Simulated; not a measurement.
# Zn36CH2O38: results and run times by method

The system is a slab of composition Zn36CH2O38. A run at the HSE06-D3(BJ) level (77 atoms, 1×1×1 k mesh) needed 17 s, on one NVIDIA H100 GPU and 4 threads of an AMD EPYC 7R13 (Zen 3).

Cell: 77 atoms, edges of 9.750, 10.414 and 22.067 Å, angles of 90°. Single points, run with an electronic-structure code. Settings: a 1×1×1 k mesh; no spin polarisation. Each one ran with one NVIDIA H100 GPU and 4 threads of an AMD EPYC 7R13 (Zen 3).
- PBE (plane waves to 420 eV with PAW; also forces): 6.8 s; gap 0.55 eV, largest force 1.536 eV/Å
- PBEsol (plane waves to 420 eV with PAW; also forces): 3.7 s; gap 0.52 eV, largest force 1.840 eV/Å
- r²SCAN (plane waves to 500 eV with PAW; also forces): 5.2 s; gap 0.70 eV, largest force 1.861 eV/Å
- HSE06-D3(BJ) (plane waves to 420 eV with PAW): 17 s; gap 1.61 eV

No ratio to PBE is drawn for r²SCAN or HSE06-D3(BJ), since the runs differ in settings. The gap is 1.06 eV wider with HSE06-D3(BJ) than with PBE. The forces show that the atoms are well away from equilibrium.

Each time is the wall time of a single run on a host shared with other jobs, which makes it rough. Other jobs may have used the GPU too. The program was a development build of December 2026, and later builds may differ in speed. Gaps lie between the cell's highest filled and lowest empty level on the k mesh. Results belong to these settings; their convergence is not shown here.
